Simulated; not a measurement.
# What r²SCAN and PBE0 cost for NaInNH2I

NaInNH2I has 6 atoms, and is taken here as neutral and with spin multiplicity 3, which need not be its ground state. A run at the PBE0/def2-TZVPD level (205 basis functions) needed 72 s, on 1 thread of an Intel Xeon at 2.5 GHz (Skylake/Cascade Lake). Every run below took under five minutes.

Neighbour distances include: In–I 3.13 Å, Na–I 2.88 Å, Na–In 3.57 Å, In–N 2.31 Å. Single point, computed with an electronic-structure code. Settings: def2-TZVPD (205 functions); unrestricted; core potential. PBE0 took 72 s on 1 thread of an Intel Xeon at 2.5 GHz (Skylake/Cascade Lake). Result: energy −706.01247 hartree.

Another geometry was used too. Neighbour distances include: In–I 3.02 Å, Na–I 2.94 Å, Na–In 3.54 Å, In–N 2.34 Å. Single point, computed with an electronic-structure code. Settings: def2-SVP (91 functions); unrestricted; no search from other starts; core potential. r²SCAN-D4 took 13 s on 1 thread of an Intel Xeon at 2.5 GHz (Skylake/Cascade Lake). Result: energy −706.15750 hartree.

The PBE0/def2-TZVPD run was launched with `dft run input.yaml --threads 1 --pin off --max-ram 2610MiB --events-out events.jsonl --progress --plain --runs-dir runs`.

Each time is the wall time of a single run on a shared host, where other jobs can slow it. The program was a development build of December 2026, and later builds may differ in speed. Unless noted, its times include a search for a lower state from other starts. Results belong to these settings; their convergence is not shown here.
